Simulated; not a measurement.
# What PBE and CCSD(T) cost for C2H7Si

C2H7Si has 10 atoms, and is taken here with a charge of +1 and with spin multiplicity 1. A run at the CCSD(T)/def2-TZVPP level (202 basis functions) finished in 40 s, on 2 threads of an Arm Neoverse V1. Every run below took under a minute.

Neighbour distances: Si–C 2.31 Å, C–C 1.52 Å, Si–H 1.51 Å, C–H 1.09 to 1.14 Å. Single points, computed with an electronic-structure code. Settings: def2-TZVPP (202 functions). Each run used 2 threads of an Arm Neoverse V1.

| Method | Energy (hartree) | Correlation energy (hartree) | HOMO–LUMO gap (eV) | Wall time | Notes |
| --- | --- | --- | --- | --- | --- |
| PBE-D4 | −369.33885 | – | – | 2.1 s |  |
| r²SCAN-D4 | −369.51641 | – | – | 4.2 s |  |
| B3LYP-D4 | −369.63666 | – | – | 2.5 s |  |
| PBE0-D4 | −369.37988 | – | 5.44 | 2.7 s |  |
| ωB97M-V | −369.52506 | – | – | 8.5 s |  |
| CCSD(T) | −368.97206 | −0.53061 | – | 40 s | 7 frozen orbitals |

On like hardware and at like settings, r²SCAN-D4 took about 2.0 times as long as PBE-D4, ωB97M-V about 4.0 times and CCSD(T) about 19 times.

The CCSD(T) run was launched with `dft run in.yaml --threads 2 --pin off --events-out ev --progress --plain --max-ram 4352MiB`.

Each time is the wall time of a single run on a shared host, where other jobs can slow it. The times of the program are those of a development build of December 2026. Unless noted, its times include a search for a lower state from other starts. Results belong to these settings; their convergence is not shown here.
